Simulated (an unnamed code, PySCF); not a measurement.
# C5H8Ge at 4 levels of theory: results, times and hardware

C5H8Ge (SMILES [GeH3][C]1=CCC=C1) has 14 atoms, and is taken here as neutral and with spin multiplicity 1. A run at the CCSD(T)/def2-SVP level (142 basis functions) finished in 38 s in the unnamed code, on 2 threads of an Intel Xeon at 2.7 GHz.

Neighbour distances: Ge–C 1.94 Å, C–C 1.35 to 1.50 Å, Ge–H 1.54 Å, C–H 1.09 to 1.11 Å. Single points, run with the unnamed code. Each one ran with 2 threads of an Intel Xeon at 2.7 GHz.

| Method | Basis | Energy (hartree) | Correlation energy (hartree) | Wall time | Notes |
| --- | --- | --- | --- | --- | --- |
| MP2 | def2-TZVPP (315 functions) | −2270.45294 | −1.06603 | 20 s | 14 frozen orbitals |
| CCSD(T) | def2-SVP (142 functions) | −2269.89583 | −0.98260 | 38 s | 14 frozen orbitals |

No ratio is drawn from the two times, since the runs differ in settings.

Another geometry was used too. Neighbour distances: Ge–C 1.93 Å, C–C 1.34 to 1.50 Å, Ge–H 1.49 Å, C–H 1.08 to 1.09 Å. Single point, computed with PySCF 2.14.0 (with in-house routines). Settings: pcseg-1 (137 functions); density fitting; continuum solvent, acetone. B97-D result: energy −2272.91637 hartree, HOMO–LUMO gap 3.88 eV, dipole 1.60 D.

Another geometry was used too. Neighbour distances: Ge–C 1.94 Å, C–C 1.34 to 1.49 Å, Ge–H 1.49 to 1.50 Å, C–H 1.08 to 1.09 Å. Single point, computed with the unnamed code. Settings: def2-SVP (142 functions); no search from other starts. r²SCAN-D4 took 2.5 s on 2 threads of an Intel Xeon at 2.7 GHz. Result: energy −2271.77129 hartree, HOMO–LUMO gap 4.16 eV.

The CCSD(T)/def2-SVP run was launched with `dft run input.yaml --threads 2 --pin off --max-ram 5220MiB --events-out events.jsonl --progress --plain --runs-dir runs`.

Each time is the wall time of a single run on a host shared with other jobs, which makes it rough. The unnamed code was a development build of December 2026, and later builds may differ in speed. Unless noted, its times include a search for a lower state from other starts. Results belong to these settings; their convergence is not shown here.
